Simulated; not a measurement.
# CHOSSi at 6 levels of theory: results, times and hardware

CHOSSi has 5 atoms, and is taken here with a charge of −1 and with spin multiplicity 1. A run at the CCSD(T)/def2-TZVPPD level (193 basis functions) finished in 69 s, on 2 threads of an Arm Neoverse V2. Every run below took under five minutes.

Neighbour distances: Si–O 1.55 Å, C–S 1.66 Å, Si–C 1.72 Å, S–H 1.37 Å. Single points, run with an electronic-structure code. Settings: def2-TZVPPD (193 functions). Each one ran with 2 threads of an Arm Neoverse V2.

| Method | Energy (hartree) | Correlation energy (hartree) | HOMO–LUMO gap (eV) | Wall time | Notes |
| --- | --- | --- | --- | --- | --- |
| PBE-D4 | −801.23908 | – | – | 2.6 s |  |
| r²SCAN-D4 | −801.55800 | – | – | 5.5 s |  |
| B3LYP-D4 | −801.71128 | – | – | 4.2 s |  |
| PBE0-D4 | −801.27654 | – | 3.19 | 3.5 s |  |
| ωB97M-V | −801.58580 | – | – | 12 s |  |
| CCSD(T) | −800.53480 | −0.76411 | – | 69 s | 12 frozen orbitals |

At the same numerical settings on the same kind of machine, r²SCAN-D4 took about 2.1 times as long as PBE-D4, ωB97M-V about 4.6 times and CCSD(T) about 26 times.

The CCSD(T) run was launched with `dft run in.yaml --threads 2 --pin off --events-out ev --progress --plain --max-ram 4352MiB`.

Times are wall-clock times, each measured once on a host shared with other jobs, which makes it rough. The program was a development build of December 2026, and later builds may differ in speed. Unless noted, its times include a search for a lower state from other starts. Results belong to these settings; their convergence is not shown here.
